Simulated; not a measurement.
Timings for C6H7NO: r²SCAN, CCSD(T) and more

C6H7NO (SMILES CC=Nc1ccco1) has 15 atoms, and is taken here as neutral and with spin multiplicity 1. A run at the CCSD(T)/def2-SVP level (147 basis functions) needed 81 s, on 2 threads of an Arm Neoverse V2.

Neighbour distances: C–O 1.36 to 1.37 Å, C–N 1.28 to 1.37 Å, C–C 1.37 to 1.49 Å, C–H 1.09 to 1.11 Å. Single points, run with an electronic-structure code. Hardware for each run: 2 threads of an Arm Neoverse V2.

Method   Basis                       Energy (hartree)  Correlation energy (hartree)  HOMO–LUMO gap (eV)  Dipole (D)  Wall time  Notes
PBE0     def2-SVPD (219 functions)   −362.12710        –                             5.03                1.07        11 s       also forces
MP2      def2-TZVPP (346 functions)  −362.07706        −1.39061                      –                   –           26 s       8 frozen orbitals
CCSD(T)  def2-SVP (147 functions)    −361.51085        −1.23130                      –                   –           81 s       8 frozen orbitals

No ratio to PBE0/def2-SVPD is drawn for MP2/def2-TZVPP or CCSD(T)/def2-SVP, since the runs differ in settings.

Another geometry was used too. Neighbour distances: C–O 1.34 to 1.37 Å, C–N 1.27 to 1.35 Å, C–C 1.36 to 1.49 Å, C–H 1.07 to 1.09 Å. Single point, computed with an electronic-structure code. Settings: def2-SVP (147 functions); no search from other starts. r²SCAN-D4 took 4.2 s on 2 threads of an Arm Neoverse V2. Result: energy −362.31366 hartree, HOMO–LUMO gap 3.61 eV.

The CCSD(T)/def2-SVP run was launched with:
    dft run input.yaml --threads 2 --pin off --max-ram 5220MiB --events-out events.jsonl --progress --plain --runs-dir runs

Each time is the wall time of a single run on a shared host, where other jobs can slow it. The program was a development build of December 2026, and later builds may differ in speed. Unless noted, its times include a search for a lower state from other starts. Results belong to these settings; their convergence is not shown here.
